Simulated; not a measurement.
# Timings for CH9B2N: r²SCAN, CCSD(T) and more

CH9B2N has 13 atoms, and is taken here as neutral and with spin multiplicity 1. A run at the CCSD(T)/def2-SVP level (101 basis functions) needed 19 s, on 2 threads of an AMD EPYC (Zen 3).

Neighbour distances include: C–N 1.46 Å, B–N 1.55 Å, B–B 1.90 Å, N–H 1.02 Å. Single points, run with an electronic-structure code. Each one ran with 2 threads of an AMD EPYC (Zen 3).
- PBE0 (def2-TZVPD, 229 functions; also forces): 19 s; energy −147.86100 hartree, HOMO–LUMO gap 8.75 eV, dipole 2.84 D
- MP2 (def2-TZVPP, 250 functions; 4 frozen orbitals): 18 s; energy −147.64044 hartree, correlation energy −0.64639 hartree
- CCSD(T) (def2-SVP, 101 functions; 4 frozen orbitals): 19 s; energy −147.43945 hartree, correlation energy −0.60478 hartree

No ratio to PBE0/def2-TZVPD is drawn for MP2/def2-TZVPP or CCSD(T)/def2-SVP, since the runs differ in settings.

Another geometry was used too. Neighbour distances include: C–N 1.45 Å, B–N 1.55 Å, B–B 1.93 Å, N–H 1.01 Å. Single point, run with an electronic-structure code. Settings: def2-SVP (101 functions); no search from other starts. r²SCAN-D4 took 5.4 s on 2 threads of an AMD EPYC (Zen 3). Result: energy −147.78980 hartree.

The CCSD(T)/def2-SVP run was launched with `dft run input.yaml --threads 2 --pin off --max-ram 4350MiB --events-out events.jsonl --progress --plain --runs-dir runs`.

Times are wall-clock times, each measured once on a shared host, where other jobs can slow it. The times of the program are those of a development build of December 2026. Unless noted, its times include a search for a lower state from other starts. Results belong to these settings; their convergence is not shown here.
